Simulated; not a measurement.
# C3H6OSi: results and run times by method

C3H6OSi (SMILES [SiH3]C1=CCO1) has 11 atoms, and is taken here as neutral and with spin multiplicity 1. A run at the CCSD(T)/def2-TZVPP level (250 basis functions) finished in 92 s, on 4 threads of an Arm Neoverse V2.

Neighbour distances include: Si–C 1.86 Å, C–O 1.39 to 1.46 Å, C–C 1.34 to 1.50 Å, Si–H 1.48 Å. Single points, computed with an electronic-structure code. Hardware for each run: 4 threads of an Arm Neoverse V2.

| Method | Basis | Energy (hartree) | Correlation energy (hartree) | HOMO–LUMO gap (eV) | Dipole (D) | Wall time | Notes |
| --- | --- | --- | --- | --- | --- | --- | --- |
| PBE-D4 | def2-TZVPP (250 functions) | −482.27040 | – | 4.34 | 1.38 | 1.9 s | also forces |
| r²SCAN-D4 | def2-TZVPP (250 functions) | −482.51336 | – | 4.72 | 1.44 | 3.5 s | also forces |
| PBE0-D4 | def2-TZVPP (250 functions) | −482.30826 | – | 6.48 | – | 2.0 s |  |
| ωB97M-V | def2-TZVPP (250 functions) | −482.54753 | – | 10.78 | 1.48 | 8.0 s | also forces |
| ωB97X-V | def2-TZVPP (250 functions) | −482.54421 | – | 10.99 | – | 5.5 s |  |
| B2PLYP | def2-TZVPP (250 functions) | −482.36972 | – | – | – | 3.9 s | 9 frozen orbitals |
| MP2 | def2-QZVPP (478 functions) | −481.81059 | −0.89854 | – | – | 17 s | 9 frozen orbitals |
| CCSD(T) | def2-TZVPP (250 functions) | −481.81215 | −0.91768 | – | – | 92 s | 9 frozen orbitals |

On like hardware and at like settings, r²SCAN-D4/def2-TZVPP took about 1.8 times as long as PBE-D4/def2-TZVPP, and ωB97M-V/def2-TZVPP about 4.2 times. No ratio to PBE-D4/def2-TZVPP is drawn for the other higher levels, since the runs differ in settings.

The CCSD(T)/def2-TZVPP run was launched with `dft run in.yaml --threads 4 --pin off --events-out ev --progress --plain --max-ram 10444MiB`.

Times are wall-clock times, each measured once on a shared host, where other jobs can slow it. The times of the program are those of a development build of December 2026. Unless noted, its times include a search for a lower state from other starts. Results belong to these settings; their convergence is not shown here.
